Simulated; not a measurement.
C2H5Si: results and run times by method

C2H5Si (SMILES [CH]=[SiH]C) has 8 atoms, and is taken here as neutral and with spin multiplicity 2. A run at the CCSD(T)/def2-TZVPP level (174 basis functions) needed 2.6 min, on 2 threads of an Intel Xeon Platinum 8259CL (Cascade Lake). Every run below took under five minutes.

Neighbour distances: Si–C 1.67 to 1.86 Å, Si–H 1.48 Å, C–H 1.07 to 1.09 Å. Single points, computed with an electronic-structure code. Settings: def2-TZVPP (174 functions); unrestricted. Hardware for each run: 2 threads of an Intel Xeon Platinum 8259CL (Cascade Lake).

Method     Energy (hartree)  Correlation energy (hartree)  Wall time  Notes
PBE-D4     −368.36852        –                             7.0 s
r²SCAN-D4  −368.55472        –                             13 s
B3LYP-D4   −368.66365        –                             9.5 s
PBE0-D4    −368.40783        –                             11 s
ωB97M-V    −368.55596        –                             21 s
CCSD(T)    −368.00012        −0.48677                      2.6 min    7 frozen orbitals

No ratio to PBE-D4 is drawn for the higher levels, because of different settings or searches for a lower state. ⟨S²⟩ of the unrestricted determinant reaches 1.04, against 0.75 for a pure spin state.

The CCSD(T) run was launched with:
    dft run in.yaml --threads 2 --pin off --events-out ev --progress --plain --max-ram 4352MiB

Each time is the wall time of a single run on a shared host, where other jobs can slow it. The times of the program are those of a development build of December 2026. Unless noted, its times include a search for a lower state from other starts. Results belong to these settings; their convergence is not shown here.
